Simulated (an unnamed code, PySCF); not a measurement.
# The cost of calculations on C3H11B2NSi

C3H11B2NSi (SMILES BNBC1CC[SiH2]1) has 18 atoms, and is taken here as neutral and with spin multiplicity 1. A run at the CCSD(T)/def2-SVP level (157 basis functions) needed 37 s in the unnamed code, on 4 threads of an Arm Neoverse V2.

Neighbour distances include: Si–C 1.91 to 1.94 Å, C–C 1.56 Å, B–N 1.42 to 1.44 Å, B–C 1.55 Å. Single points, run with the unnamed code. Hardware for each run: 4 threads of an Arm Neoverse V2.
- MP2 (def2-TZVPP, 382 functions; 11 frozen orbitals): 11 s; energy −513.94460 hartree, correlation energy −1.04549 hartree
- CCSD(T) (def2-SVP, 157 functions; 11 frozen orbitals): 37 s; energy −513.52077 hartree, correlation energy −0.96702 hartree

No cost ratio is given, since the runs differ in settings.

Another geometry was used too. Neighbour distances include: Si–C 1.91 to 1.93 Å, B–N 1.40 to 1.42 Å, C–C 1.54 to 1.55 Å, B–C 1.55 Å. NMR calculation with field gradients, computed with PySCF 2.14.0 (with in-house routines). Settings: pcSseg-1 (181 functions); density fitting; PBE0. Result: mean C shielding 164.9 ppm, mean H shielding 27.71 ppm, HOMO–LUMO gap 6.88 eV.

Another geometry was used too. Neighbour distances include: Si–C 1.91 to 1.93 Å, C–C 1.54 to 1.55 Å, B–N 1.40 to 1.43 Å, B–C 1.55 Å. Single point, computed with the unnamed code. Settings: def2-SVP (157 functions); no search from other starts. r²SCAN-D4 took 2.5 s on 4 threads of an Arm Neoverse V2. Result: energy −514.49522 hartree.

The CCSD(T)/def2-SVP run was launched with `dft run input.yaml --threads 4 --pin off --max-ram 7830MiB --events-out events.jsonl --progress --plain --runs-dir runs`.

Each time is the wall time of a single run on a shared host, where other jobs can slow it. The times of the unnamed code are those of a development build of December 2026. Unless noted, its times include a search for a lower state from other starts. The results hold for the settings shown, and need not be converged.
